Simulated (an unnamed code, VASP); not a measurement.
# Fe2CoO4 at 2 levels of theory: results, times and hardware

The system is a crystal of composition Fe2CoO4. A run at the r²SCAN level (14 atoms, 7×7×7 k mesh) finished in 18 min in VASP, with 1 MPI rank on an AMD EPYC (Zen 5).

Cell: 14 atoms, space group Fd-3m, edges of 5.754 Å, angles of 60°, 9.62 Å³ per atom. Single point with fields on a grid, run with VASP 6.6.1. Settings: plane waves to 660 eV with PAW (Co, Fe, O); a 7×7×7 k mesh; no spin polarisation. r²SCAN took 18 min with 1 MPI rank on an AMD EPYC (Zen 5). Result: no gap, pressure −12.6 GPa.

The time of r²SCAN includes a first step with PBE, which took 4.5 min.

Another cell: 14 atoms, space group Fd-3m, edges of 5.648 Å, angles of 60°, 9.10 Å³ per atom. Single point with forces, stress, DOS, Bader charges, populations and fields on a grid, run with the unnamed code. Settings: plane waves to 420 eV with PAW; a 5×5×5 k mesh; spin-polarised; started from an earlier run; PBE+U (U = 6.73 eV on Co) on 2 threads of an Intel Xeon Platinum 8488C (Sapphire Rapids). Result: no gap, pressure 21.4 GPa, largest force 0.406 eV/Å, net moment 10.00 μB.

Each step of the r²SCAN run was launched with `mpirun -np 1 vasp_std > vasp.out`.

Times are wall-clock times, each measured once on a shared host, where other jobs can slow it. The unnamed code was a development build of December 2026. Results belong to these settings; their convergence is not shown here.
